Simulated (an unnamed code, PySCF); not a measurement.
# What PBE and CCSD(T) cost for C3H5ClO

C3H5ClO (SMILES COC=CCl) has 10 atoms, and is taken here as neutral and with spin multiplicity 1. A run at the CCSD(T)/def2-TZVPP level (236 basis functions) took 66 s in the unnamed code, on 4 threads of an Intel Xeon Platinum 8259CL (Cascade Lake).

Neighbour distances: C–Cl 1.72 Å, C–O 1.35 to 1.41 Å, C–C 1.33 Å, C–H 1.08 to 1.10 Å. Single points, computed with the unnamed code. Each one ran with 4 threads of an Intel Xeon Platinum 8259CL (Cascade Lake).

| Method | Basis | Energy (hartree) | Correlation energy (hartree) | HOMO–LUMO gap (eV) | Dipole (D) | Wall time | Notes |
| --- | --- | --- | --- | --- | --- | --- | --- |
| PBE-D4 | def2-TZVPP (236 functions) | −652.38244 | – | 4.52 | 2.45 | 2.0 s | also forces |
| r²SCAN-D4 | def2-TZVPP (236 functions) | −652.65994 | – | 4.95 | 2.55 | 3.3 s | also forces |
| PBE0-D4 | def2-TZVPP (236 functions) | −652.42915 | – | 6.70 | – | 2.1 s |  |
| ωB97M-V | def2-TZVPP (236 functions) | −652.69550 | – | 10.96 | 2.51 | 7.5 s | also forces |
| ωB97X-V | def2-TZVPP (236 functions) | −652.66957 | – | 11.19 | – | 5.5 s |  |
| B2PLYP | def2-TZVPP (236 functions) | −652.51130 | – | – | – | 4.0 s | 9 frozen orbitals |
| MP2 | def2-QZVPP (448 functions) | −651.93003 | −0.98716 | – | – | 17 s | 9 frozen orbitals |
| CCSD(T) | def2-TZVPP (236 functions) | −651.92128 | −1.00008 | – | – | 66 s | 9 frozen orbitals |

With matching settings and hardware, r²SCAN-D4/def2-TZVPP took about 1.6 times as long as PBE-D4/def2-TZVPP, and ωB97M-V/def2-TZVPP about 3.8 times. No ratio to PBE-D4/def2-TZVPP is drawn for the other higher levels, since the runs differ in settings.

Another geometry was used too. Neighbour distances: C–Cl 1.72 Å, C–O 1.36 to 1.41 Å, C–C 1.33 Å, C–H 1.08 to 1.09 Å. Single points, computed with PySCF 2.14.0. Hardware for each run: 1 thread of an Intel Xeon at 2.5 GHz (Skylake/Cascade Lake).

| Method | Basis | Energy (hartree) | Correlation energy (hartree) | HOMO–LUMO gap (eV) | Dipole (D) | Notes |
| --- | --- | --- | --- | --- | --- | --- |
| BLYP | def2-SVP (99 functions) | −652.33617 | – | 4.59 | 2.29 | also forces |
| HF | def2-SVP (99 functions) | −650.53815 | – | 13.53 | 2.72 | also forces |
| PBE0 | def2-SVP (99 functions) | −652.04428 | – | 6.83 | 2.52 | also forces |
| CCSD(T) | cc-pVDZ (99 functions) | −651.64289 | −0.79600 | – | – | 9 frozen orbitals |

No ratio to BLYP/def2-SVP is drawn for PBE0/def2-SVP or CCSD(T)/cc-pVDZ, because of different settings or possibly different loads on the hosts. A busy host probably lengthened the run of PBE0/def2-SVP.

The CCSD(T)/def2-TZVPP run was launched with `dft run in.yaml --threads 4 --pin off --events-out ev --progress --plain --max-ram 10444MiB`.

Times are wall-clock times, each measured once on a shared host, where other jobs can slow it. The unnamed code was a development build of December 2026, and later builds may differ in speed. Unless noted, its times include a search for a lower state from other starts. The results hold for the settings shown, and need not be converged.
